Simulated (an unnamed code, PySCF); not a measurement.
# How long does CCSD(T) take for C3H8Te?

C3H8Te (SMILES CC(C)[TeH]) has 12 atoms, and is taken here as neutral and with spin multiplicity 1. A run at the CCSD(T)/def2-TZVPP level (255 basis functions) finished in 4.6 min in the unnamed code, on 4 threads of an Arm Neoverse V1.

Neighbour distances: C–Te 2.17 Å, C–C 1.51 to 1.52 Å, Te–H 1.66 Å, C–H 1.09 to 1.10 Å. Single points, run with the unnamed code. Settings: core potential. Each run used 4 threads of an Arm Neoverse V1.

| Method | Basis | Energy (hartree) | Correlation energy (hartree) | HOMO–LUMO gap (eV) | Dipole (D) | Wall time | Notes |
| --- | --- | --- | --- | --- | --- | --- | --- |
| LDA | def2-TZVPP (255 functions) | −385.66172 | – | 3.52 | – | 1.4 s |  |
| revPBE-D4 | def2-TZVPP (255 functions) | −387.23228 | – | 3.60 | – | 2.4 s |  |
| B97M-V | def2-TZVPP (255 functions) | −387.19071 | – | 3.97 | – | 12 s |  |
| r²SCAN-D4 | def2-TZVPP (255 functions) | −387.22602 | – | 4.01 | 1.63 | 6.0 s | also forces |
| HSE06-D4 | def2-TZVPP (255 functions) | −387.05505 | – | 4.66 | – | 4.1 s |  |
| PBE0-D4 | def2-TZVPP (255 functions) | −387.06526 | – | 5.43 | – | 4.0 s |  |
| r²SCAN0-D4 | def2-TZVPP (255 functions) | −387.19000 | – | 5.70 | – | 6.0 s |  |
| B2PLYP | def2-TZVPP (255 functions) | −386.90081 | – | – | – | 8.0 s | 7 frozen orbitals |
| MP2 | def2-QZVPP (493 functions) | −386.50556 | −1.20081 | – | – | 42 s | 7 frozen orbitals |
| RPA@PBE | def2-TZVPP (255 functions) | −386.77465 | −1.51980 | – | – | 7.5 s | 7 frozen orbitals |
| CCSD(T) | def2-TZVPP (255 functions) | −386.35384 | −1.05674 | – | – | 4.6 min | 7 frozen orbitals |

On like hardware and at like settings, B2PLYP/def2-TZVPP took about 5.5 times as long as LDA/def2-TZVPP, RPA@PBE/def2-TZVPP about 5.2 times and CCSD(T)/def2-TZVPP about 190 times. No ratio to LDA/def2-TZVPP is drawn for r²SCAN-D4/def2-TZVPP or MP2/def2-QZVPP, since the runs differ in settings.

Neighbour distances: C–Te 2.17 Å, C–C 1.51 to 1.52 Å, Te–H 1.66 Å, C–H 1.09 to 1.10 Å. Single points, computed with PySCF 2.14.0. Each run used 1 thread of an Intel Xeon at 2.5 GHz (Skylake/Cascade Lake).

| Method | Basis | Energy (hartree) | Correlation energy (hartree) | HOMO–LUMO gap (eV) | Dipole (D) | Notes |
| --- | --- | --- | --- | --- | --- | --- |
| PBE | 3-21G (74 functions) | −6703.07165 | – | 3.71 | 1.76 | also forces |
| r²SCAN | def2-TZVP (191 functions) | −387.22047 | – | 4.00 | 1.63 | core potential; also forces |
| HF | def2-SVP (108 functions) | −385.15535 | – | 11.06 | 1.61 | core potential; also forces |
| PBE0 | def2-SVP (108 functions) | −386.91543 | – | 5.50 | 1.50 | core potential; also forces |
| CCSD(T) | def2-SVP (108 functions) | −385.79364 | −0.63829 | – | – | 7 frozen orbitals; core potential |

The CCSD(T)/def2-TZVPP run was launched with `dft run in.yaml --threads 4 --pin off --events-out ev --progress --plain --max-ram 10444MiB`.

Each time is the wall time of a single run on a shared host, where other jobs can slow it. The unnamed code was a development build of December 2026, and later builds may differ in speed. Unless noted, its times include a search for a lower state from other starts. Results belong to these settings; their convergence is not shown here.
